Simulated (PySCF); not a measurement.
# C5H4FN: results and run times by method

C5H4FN (SMILES C=C(F)C=CC#N) has 11 atoms, and is taken here as neutral and with spin multiplicity 1. A TDDFT calculation at the PBE0/def2-SVPD level (175 basis functions) finished in 18 s in PySCF, on 1 thread of an Arm Neoverse V1. Every run below took under a minute.

Neighbour distances: C–F 1.35 Å, C–N 1.15 Å, C–C 1.33 to 1.44 Å, C–H 1.07 to 1.08 Å. TDDFT calculations with polarisability, run with PySCF 2.14.0 (with in-house routines). Settings: density fitting. Hardware for each run: 1 thread of an Arm Neoverse V1.
- KT2 (ANO-RCC-VDZP, 118 functions; 1 singlet and 5 triplets; continuum solvent, benzene): 12 s; lowest singlet excitation 4.61 eV, HOMO–LUMO gap 3.38 eV
- PBE0 (def2-SVPD, 175 functions; 6 singlets and 2 triplets): 18 s; lowest singlet excitation 5.09 eV, HOMO–LUMO gap 5.18 eV

No ratio is drawn from the two times, since the runs differ in settings.

Each time is the wall time of a single run on a host shared with other jobs, which makes it rough. The results hold for the settings shown, and need not be converged.
